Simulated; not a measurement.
# What HF and r²SCAN cost for C4H6BrClO

C4H6BrClO (SMILES ClC(Br)C1CCO1) has 13 atoms, and is taken here as neutral and with spin multiplicity 1. A run at the r²SCAN-D4/def2-SVP level (150 basis functions) needed 1.8 s, on 4 threads of an Arm Neoverse V2. Every run below took under ten seconds.

Neighbour distances include: C–Br 1.95 Å, C–Cl 1.78 Å, C–O 1.42 to 1.43 Å, C–C 1.52 to 1.53 Å. Single points, computed with an electronic-structure code. Hardware for each run: 4 threads of an Arm Neoverse V2.

| Method | Basis | Energy (hartree) | Wall time | Notes |
| --- | --- | --- | --- | --- |
| r²SCAN-D4 | def2-SVP (150 functions) | −3264.77826 | 1.8 s | no search from other starts |
| HF | STO-3G (58 functions) | −3226.19644 | 0.22 s |  |

No cost ratio is given, since the runs differ in settings.

The r²SCAN-D4/def2-SVP run was launched with `dft run input.yaml --threads 4 --pin off --max-ram 7830MiB --events-out events.jsonl --progress --plain --runs-dir runs`.

Times are wall-clock times, each measured once on a shared host, where other jobs can slow it. The times of the program are those of a development build of December 2026. Unless noted, its times include a search for a lower state from other starts. The results hold for the settings shown, and need not be converged.
